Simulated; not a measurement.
What HF and r²SCAN cost for CH3FSi2

CH3FSi2 (SMILES F[SiH]=C[SiH]) has 7 atoms, and is taken here as neutral and with spin multiplicity 1. A run at the r²SCAN-D4/def2-SVP level (79 basis functions) took 1.5 s, on 2 threads of an Arm Neoverse V1. Every run below took under ten seconds.

Neighbour distances: Si–F 1.62 Å, Si–C 1.76 to 1.88 Å, Si–H 1.44 to 1.51 Å, C–H 1.09 Å. Single points, run with an electronic-structure code. Each run used 2 threads of an Arm Neoverse V1.

Method     Basis                    Energy (hartree)  Wall time  Notes
r²SCAN-D4  def2-SVP (79 functions)  −718.27772        1.5 s      no search from other starts
HF         STO-3G (31 functions)    −708.24652        0.12 s

No ratio is drawn from the two times, since the runs differ in settings.

The r²SCAN-D4/def2-SVP run was launched with:
    dft run input.yaml --threads 2 --pin off --max-ram 4350MiB --events-out events.jsonl --progress --plain --runs-dir runs

Times are wall-clock times, each measured once on a shared host, where other jobs can slow it. The times of the program are those of a development build of December 2026. Unless noted, its times include a search for a lower state from other starts. Results belong to these settings; their convergence is not shown here.
